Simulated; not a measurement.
# How long does CCSD(T) take for C3H3BFNO?

C3H3BFNO (SMILES Bc1ocnc1F) has 10 atoms, and is taken here as neutral and with spin multiplicity 1. A run at the CCSD(T)/def2-SVP level (113 basis functions) needed 21 s, on 2 threads of an AMD EPYC 7R43 (Zen 3). Every run below took under a minute.

Neighbour distances include: C–F 1.31 Å, C–O 1.33 to 1.40 Å, C–N 1.31 to 1.35 Å, C–C 1.39 Å. Single points, computed with an electronic-structure code. Hardware for each run: 2 threads of an AMD EPYC 7R43 (Zen 3).

| Method | Basis | Energy (hartree) | Correlation energy (hartree) | Wall time | Notes |
| --- | --- | --- | --- | --- | --- |
| MP2 | def2-TZVPP (259 functions) | −370.12446 | −1.22850 | 10 s | 7 frozen orbitals |
| CCSD(T) | def2-SVP (113 functions) | −369.50874 | −1.04905 | 21 s | 7 frozen orbitals |

No cost ratio is given, since the runs differ in settings.

Another geometry was used too. Neighbour distances include: C–F 1.32 Å, C–O 1.32 to 1.37 Å, C–N 1.30 to 1.35 Å, C–C 1.39 Å. Single point, run with an electronic-structure code. Settings: def2-SVP (113 functions); no search from other starts. r²SCAN-D4 took 2.4 s on 2 threads of an AMD EPYC 7R43 (Zen 3). Result: energy −370.28459 hartree, HOMO–LUMO gap 4.07 eV.

The CCSD(T)/def2-SVP run was launched with `dft run input.yaml --threads 2 --pin off --max-ram 5220MiB --events-out events.jsonl --progress --plain --runs-dir runs`.

Times are wall-clock times, each measured once on a host shared with other jobs, which makes it rough. The program was a development build of December 2026, and later builds may differ in speed. Unless noted, its times include a search for a lower state from other starts. The results hold for the settings shown, and need not be converged.
